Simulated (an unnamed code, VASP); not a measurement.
# Timings for NaBH4: PBE, HSE06 and more

The system is a crystal of composition NaBH4. A run at the HSE06 level (12 atoms, 4×4×4 k mesh) finished in 2.5 min in the unnamed code, on one NVIDIA H100 GPU and 2 threads of an AMD EPYC 7R13 (Zen 3).

Cell: 12 atoms, space group P4_2/nmc, edges of 4.258, 4.258 and 5.769 Å, angles of 90°, 8.72 Å³ per atom. Single points with forces, stress and bands on a path, computed with the unnamed code. Settings: no spin polarisation. Each one ran with one NVIDIA H100 GPU and 2 threads of an AMD EPYC 7R13 (Zen 3).

| Method | Basis | k mesh | Gap (eV) | Pressure (GPa) | Largest force (eV/Å) | Wall time | Notes |
| --- | --- | --- | --- | --- | --- | --- | --- |
| PBE | PAW, 420 eV | 6×6×4 | 6.32 | 1.8 | 0.068 | 49 s |  |
| r²SCAN | PAW, 500 eV | 6×6×4 | 6.81 | 0.4 | 0.038 | 43 s |  |
| HSE06 | PAW, 420 eV | 4×4×4 | 7.59 | 1.0 | 0.031 | 2.5 min | also fields on a grid |
| PBE0 | PAW, 420 eV | 4×4×4 | 8.33 | 0.9 | 0.025 | 2.0 min | also fields on a grid |

No ratio to PBE is drawn for r²SCAN, HSE06 or PBE0, since the runs differ in settings. A busy host probably lengthened the runs of PBE, r²SCAN and PBE0.

Starting cell: 12 atoms, edges of 4.276, 4.276 and 5.799 Å, angles of 90°, 8.84 Å³ per atom. Relaxations of cell and atoms, run with VASP 6.6.1. Settings: plane waves to 600 eV with PAW (B, H, Na_pv); no spin polarisation.

| Method | k mesh | Relaxed volume (Å³/atom) | Gap (eV) | Hardware |
| --- | --- | --- | --- | --- |
| PBE | 6×6×4 | 9.31 | 6.32 | 1 MPI rank, Intel Xeon 6975P-C (Granite Rapids) |
| r²SCAN | 6×6×6 | 8.84 | 6.83 | 1 MPI rank, Intel Xeon Platinum 8559C (Emerald Rapids) |

The r²SCAN (VASP) run was launched with `mpirun -np 1 vasp_std > vasp.out`.

Times are wall-clock times, each measured once on a shared host, where other jobs can slow it. Other jobs may have used the GPU too. The times of the unnamed code are those of a development build of December 2026. Gaps are read on the k mesh, which can miss the band edges. The results hold for the settings shown, and need not be converged.
